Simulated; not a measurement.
# Timings for CH2ClFO2: PBEsol and ωB97X-V

CH2ClFO2 (SMILES OC(O)(F)Cl) has 7 atoms, and is taken here as neutral and with spin multiplicity 3, which need not be its ground state. A run at the ωB97X-V/aug-cc-pVTZ level (280 basis functions) took 99 s, on 2 threads of an Arm Neoverse V1. Every run below took under five minutes.

Neighbour distances: C–Cl 1.79 Å, C–F 1.34 Å, C–O 1.36 Å, O–H 0.96 to 0.97 Å. Single point, computed with an electronic-structure code. Settings: aug-cc-pVTZ (280 functions); unrestricted. ωB97X-V took 99 s on 2 threads of an Arm Neoverse V1. Result: energy −749.52496 hartree.

Another geometry was used too. Neighbour distances: C–O 1.70 Å, O–H 1.20 to 1.21 Å. No bond of normal length joins CH2O2, F and Cl, which come within 1.68 Å. The geometry need not be a minimum. Single point, computed with an electronic-structure code. Settings: aug-cc-pVTZ (280 functions); unrestricted. PBEsol took 80 s on 2 threads of an Arm Neoverse V1. Result: energy −747.51427 hartree.

The ωB97X-V run was launched with `dft run in.yaml --threads 2 --pin off --events-out ev --progress --plain --max-ram 4352MiB`.

Each time is the wall time of a single run on a host shared with other jobs, which makes it rough. The program was a development build of December 2026, and later builds may differ in speed. Unless noted, its times include a search for a lower state from other starts. Results belong to these settings; their convergence is not shown here.
